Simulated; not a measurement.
# CHBI at 6 levels of theory: results, times and hardware

CHBI has 4 atoms, and is taken here with a charge of −1 and with spin multiplicity 1. A run at the CCSD(T)/def2-TZVPPD level (150 basis functions) needed 16 s, on 2 threads of an Arm Neoverse V1. Every run below took under a minute.

Neighbour distances: C–I 2.13 Å, B–C 1.43 Å, C–H 1.08 Å. Single points, run with an electronic-structure code. Settings: def2-TZVPPD (150 functions); core potential. Each run used 2 threads of an Arm Neoverse V1.
- PBE-D4: 1.6 s; energy −361.10979 hartree
- r²SCAN-D4: 3.2 s; energy −361.28320 hartree
- B3LYP-D4: 2.4 s; energy −361.31994 hartree
- PBE0-D4: 2.1 s; energy −361.13931 hartree, HOMO–LUMO gap 3.38 eV
- ωB97M-V: 7.5 s; energy −361.16830 hartree
- CCSD(T) (6 frozen orbitals): 16 s; energy −360.48964 hartree, correlation energy −0.76874 hartree

At the same numerical settings on the same kind of machine, r²SCAN-D4 took about 2.1 times as long as PBE-D4, ωB97M-V about 4.8 times and CCSD(T) about 10 times.

The CCSD(T) run was launched with `dft run in.yaml --threads 2 --pin off --events-out ev --progress --plain --max-ram 4352MiB`.

Each time is the wall time of a single run on a host shared with other jobs, which makes it rough. The times of the program are those of a development build of December 2026. Unless noted, its times include a search for a lower state from other starts. The results hold for the settings shown, and need not be converged.
